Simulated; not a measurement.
Timings for C5H11FS: HF and r²SCAN

C5H11FS (SMILES CC(C)(C)SCF) has 18 atoms, and is taken here as neutral and with spin multiplicity 1. A run at the r²SCAN-D4/def2-SVP level (157 basis functions) finished in 3.3 s, on 4 threads of an Arm Neoverse V1. Every run below took under ten seconds.

Neighbour distances: C–S 1.81 to 1.87 Å, C–F 1.37 Å, C–C 1.52 to 1.53 Å, C–H 1.09 Å. Single points, run with an electronic-structure code. Hardware for each run: 4 threads of an Arm Neoverse V1.

Method     Basis                     Energy (hartree)  Wall time  Notes
r²SCAN-D4  def2-SVP (157 functions)  −694.64713        3.3 s      no search from other starts
HF         STO-3G (50 functions)     −684.66258        0.26 s

No ratio is drawn from the two times, since the runs differ in settings.

The r²SCAN-D4/def2-SVP run was launched with:
    dft run input.yaml --threads 4 --pin off --max-ram 7830MiB --events-out events.jsonl --progress --plain --runs-dir runs

Each time is the wall time of a single run on a host shared with other jobs, which makes it rough. The program was a development build of December 2026, and later builds may differ in speed. Unless noted, its times include a search for a lower state from other starts. The results hold for the settings shown, and need not be converged.
